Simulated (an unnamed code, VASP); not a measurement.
# How long does r²SCAN take for PdHg3O4?

The system is a crystal of composition PdHg3O4. A relaxation of cell and atoms at the r²SCAN+rVV10 level (8 atoms, 8×6×4 k mesh) took 3.5 h in VASP, with 1 MPI rank on an Intel Xeon (Emerald Rapids).

Starting cell: 8 atoms, space group Pmmm, edges of 3.193, 4.438 and 7.805 Å, angles of 90°, 13.82 Å³ per atom. Relaxation of cell and atoms, computed with VASP 6.6.1. Settings: plane waves to 660 eV with PAW (Hg, O, Pd); an 8×6×4 k mesh; no spin polarisation. r²SCAN+rVV10 took 3.5 h with 1 MPI rank on an Intel Xeon (Emerald Rapids). Result: relaxed volume 13.75 Å³/atom, no gap.

The time of r²SCAN+rVV10 includes a first relaxation with PBE, which took 42 min.

Starting cell: 8 atoms, space group Pmmm, edges of 3.724, 5.259 and 7.454 Å, angles of 90°, 18.25 Å³ per atom. Relaxation of cell and atoms, run with the unnamed code. Settings: plane waves to 420 eV with PAW; a 6×4×4 k mesh; no spin polarisation. PBEsol result: relaxed volume 13.82 Å³/atom, no gap.

Each step of the r²SCAN+rVV10 run was launched with `mpirun -np 1 vasp_std > vasp.out`.

Each time is the wall time of a single run on a host shared with other jobs, which makes it rough. The unnamed code was a development build of December 2026. Results belong to these settings; their convergence is not shown here.
